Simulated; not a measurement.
# What MP2 and CCSD(T) cost for C2H6OSW

C2H6OSW has 11 atoms, and is taken here as neutral and with spin multiplicity 3, which need not be its ground state. A run at the CCSD(T)/def2-SVP level (122 basis functions) needed 1.8 min, on 2 threads of an Intel Xeon Platinum 8488C (Sapphire Rapids). Every run below took under five minutes.

Neighbour distances include: W–S 2.35 Å, W–O 1.69 Å, W–C 2.08 to 2.10 Å, S–H 1.36 Å. Single points, computed with an electronic-structure code. Settings: unrestricted; core potential. Each run used 2 threads of an Intel Xeon Platinum 8488C (Sapphire Rapids).

| Method | Basis | Energy (hartree) | Correlation energy (hartree) | Wall time | Notes |
| --- | --- | --- | --- | --- | --- |
| MP2 | def2-TZVPP (275 functions) | −619.32391 | −1.22185 | 29 s | 8 frozen orbitals |
| CCSD(T) | def2-SVP (122 functions) | −618.73515 | −0.98863 | 1.8 min | 8 frozen orbitals |

No cost ratio is given, since the runs differ in settings.

The CCSD(T)/def2-SVP run was launched with `dft run input.yaml --threads 2 --pin off --max-ram 5220MiB --events-out events.jsonl --progress --plain --runs-dir runs`.

Each time is the wall time of a single run on a host shared with other jobs, which makes it rough. The program was a development build of December 2026, and later builds may differ in speed. Unless noted, its times include a search for a lower state from other starts. The results hold for the settings shown, and need not be converged.
